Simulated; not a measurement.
The cost of calculations on YbNi

The system is a crystal of composition YbNi. A run at the r²SCAN level (2 atoms, 10×10×10 k mesh) took 4.5 min, on 2 threads of an Arm Neoverse V1. Every run below took under five minutes.

Cell: 2 atoms, space group Pm-3m, edges of 3.356 Å, angles of 90°, 18.90 Å³ per atom. Single points with forces, stress and populations, computed with an electronic-structure code. Settings: a 10×10×10 k mesh; spin-polarised. Hardware for each run: 2 threads of an Arm Neoverse V1.

Method  Basis        Gap (eV)  Pressure (GPa)  Net moment (μB)  Wall time  Notes
PBE     PAW, 420 eV  none      0.0             0.19             8.1 s
r²SCAN  PAW, 500 eV  none      −2.6            0.42             4.5 min    also fields on a grid

No ratio is drawn from the two times, since the runs differ in settings.

The r²SCAN run was launched with:
    dft run input.yaml --threads 2 --pin off --max-ram 2662MiB --backend cpu --events-out ev --progress --plain --runs-dir out

Each time is the wall time of a single run on a host shared with other jobs, which makes it rough. The program was a development build of December 2026, and later builds may differ in speed. With spin, its times can include a search for a lower state. Results belong to these settings; their convergence is not shown here.
